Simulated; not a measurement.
# The cost of calculations on Al2Sb2

Al2Sb2 has 4 atoms, and is taken here with a charge of +1 and with spin multiplicity 4, which need not be its ground state. A run at the CCSD(T)/def2-TZVP level (174 basis functions) needed 3.8 min, on 4 threads of an Arm Neoverse V2, building on an earlier run. Every run below took under five minutes.

Neighbour distances: Sb–Sb 2.94 Å, Al–Sb 2.69 to 2.80 Å, Al–Al 2.70 Å. Single points, run with an electronic-structure code. Settings: unrestricted; no search from other starts. Each one ran with 4 threads of an Arm Neoverse V2.

| Method | Basis | Energy (hartree) | Correlation energy (hartree) | Wall time | Notes |
| --- | --- | --- | --- | --- | --- |
| PBE-D4 | def2-TZVP (174 functions) | −964.88123 | – | 8.5 s | core potential; started from an earlier run |
| B97M-V | def2-TZVP (174 functions) | −965.00467 | – | 42 s | core potential; started from an earlier run |
| r²SCAN-D4 | def2-TZVP (174 functions) | −965.27397 | – | 21 s | core potential; started from an earlier run |
| HF | STO-3G (72 functions) | −12980.66157 | – | 2.1 s |  |
| B3LYP-D4 | def2-TZVP (174 functions) | −965.35021 | – | 8.5 s | core potential; started from an earlier run |
| PBE0-D4 | def2-TZVP (174 functions) | −964.93622 | – | 8.5 s | core potential; started from an earlier run |
| CCSD(T) | def2-TZVP (174 functions) | −962.93667 | −0.76493 | 3.8 min | 18 frozen orbitals; core potential; started from an earlier run |

No ratio to PBE-D4/def2-TZVP is drawn for the higher levels, because of different settings or a start from an earlier run. ⟨S²⟩ of the unrestricted determinant reaches 3.94, against 3.75 for a pure spin state.

The CCSD(T)/def2-TZVP run was launched with `dft run in.yaml --threads 4 --pin off --events-out ev --progress --plain --max-ram 4787MiB`.

Each time is the wall time of a single run on a shared host, where other jobs can slow it. The times of the program are those of a development build of December 2026. Results belong to these settings; their convergence is not shown here.
